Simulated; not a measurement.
# How long does CCSDT(Q) take for GeSiF?

GeSiF has 3 atoms, and is taken here with a charge of +1 and with spin multiplicity 5, which need not be its ground state. A run at the CCSDT(Q)/cc-pVDZ level (59 basis functions) finished in 47 s, on 1 thread of an Arm Neoverse V2.

Neighbour distances: Ge–Si 2.40 Å, Si–F 1.61 Å. Single points, run with an electronic-structure code. Settings: unrestricted. Each run used 1 thread of an Arm Neoverse V2.

| Method | Basis | Energy (hartree) | Correlation energy (hartree) | Wall time | Notes |
| --- | --- | --- | --- | --- | --- |
| LDA | cc-pVDZ (59 functions) | −2460.91143 | – | 1.5 s |  |
| PBE | cc-pVDZ (59 functions) | −2465.32430 | – | 2.9 s |  |
| B97M-V | cc-pVDZ (59 functions) | −2465.36631 | – | 7.5 s |  |
| r²SCAN | cc-pVDZ (59 functions) | −2465.80088 | – | 9.5 s |  |
| HF | cc-pVDZ (59 functions) | −2463.34385 | – | 3.2 s |  |
| B3LYP | cc-pVDZ (59 functions) | −2465.92780 | – | 2.7 s |  |
| PBE0 | cc-pVDZ (59 functions) | −2465.39664 | – | 2.7 s |  |
| ωB97M-V | cc-pVDZ (59 functions) | −2465.71274 | – | 14 s |  |
| B2PLYP | cc-pVDZ (59 functions) | −2465.26274 | – | 6.5 s | 20 frozen orbitals |
| MP2 | 6-31G (51 functions) | −2463.13518 | −0.17820 | 5.5 s | 20 frozen orbitals |
| RPA@PBE | cc-pVDZ (59 functions) | −2463.78017 | −0.48455 | 4.7 s | 20 frozen orbitals |
| CCSD(T) | cc-pVDZ (59 functions) | −2463.65790 | −0.31405 | 12 s | 20 frozen orbitals |
| CCSDT | STO-3G (32 functions) | −2435.16947 | −0.08895 | 7.0 s | 20 frozen orbitals |
| CCSDT(Q) | cc-pVDZ (59 functions) | −2463.66050 | −0.31664 | 47 s | 20 frozen orbitals |

No ratio to PBE/cc-pVDZ is drawn for the higher levels, because of different settings or searches for a lower state. CCSDT(Q)/cc-pVDZ lies 2.60 millihartree below CCSD(T)/cc-pVDZ.

The CCSDT(Q)/cc-pVDZ run was launched with `dft run in.yaml --threads 1 --pin off --events-out ev --progress --plain --max-ram 2393MiB`.

Each time is the wall time of a single run on a shared host, where other jobs can slow it. The times of the program are those of a development build of December 2026. Unless noted, its times include a search for a lower state from other starts. Results belong to these settings; their convergence is not shown here.
